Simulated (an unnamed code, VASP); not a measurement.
# Al3N: results and run times by method

The system is a crystal of composition Al3N. A run at the r²SCAN level (4 atoms, 10×10×8 k mesh) took 8.7 min in VASP, with 1 MPI rank on an AMD EPYC (Zen 5).

Starting cell: 4 atoms, space group P6/mmm, edges of 4.840, 4.840 and 3.443 Å, angles of 90°, 90° and 120°, 17.46 Å³ per atom. Relaxation of cell and atoms, computed with the unnamed code. Settings: plane waves to 420 eV with PAW; a 12×12×14 k mesh; no spin polarisation; PBE. Result: relaxed volume 17.20 Å³/atom, no gap.

Another cell: 4 atoms, space group P6/mmm, edges of 3.929, 3.929 and 4.131 Å, angles of 90°, 90° and 60°, 13.81 Å³ per atom. Single point with forces and stress, computed with VASP 6.6.1. Settings: plane waves to 660 eV with PAW (Al, N); a 10×10×8 k mesh; no spin polarisation. r²SCAN took 8.7 min with 1 MPI rank on an AMD EPYC (Zen 5). Result: no gap, pressure 16.2 GPa.

The time of r²SCAN includes a first step with PBE, which took 2.1 min.

Each step of the r²SCAN run was launched with `mpirun -np 1 vasp_std > vasp.out`.

Times are wall-clock times, each measured once on a shared host, where other jobs can slow it. The unnamed code was a development build of December 2026. Results belong to these settings; their convergence is not shown here.
